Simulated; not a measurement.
The cost of calculations on C3H5B2Cl

C3H5B2Cl has 11 atoms, and is taken here as neutral and with spin multiplicity 1. A geometry optimisation at the B3LYP/def2-SVP level (113 basis functions) finished in 47 s, on 2 threads of an Arm Neoverse V2.

Neighbour distances at the start include: B–Cl 1.85 Å, C–C 1.29 Å, B–C 1.54 to 1.60 Å, C–H 1.08 to 1.11 Å. Geometry optimisations, computed with an electronic-structure code.

Method  Basis                     Energy (hartree)  Dipole (D)  Wall time  Hardware                         Notes
r²SCAN  STO-3G (39 functions)     −620.12434        2.05        75 s       1 thread, AMD EPYC 7B13 (Zen 3)  unrestricted
B3LYP   def2-SVP (113 functions)  −627.01188        1.28        47 s       2 threads, Arm Neoverse V2

No cost ratio is given, since the runs differ in hardware and settings.

The B3LYP/def2-SVP run was launched with:
    dft run input.yaml --threads 2 --pin off --max-ram 3072MiB --backend cpu --events-out ev --progress --plain --runs-dir out

Each time is the wall time of a single run on a shared host, where other jobs can slow it. The program was a development build of December 2026, and later builds may differ in speed. Unless noted, its times include a search for a lower state from other starts. The results hold for the settings shown, and need not be converged.
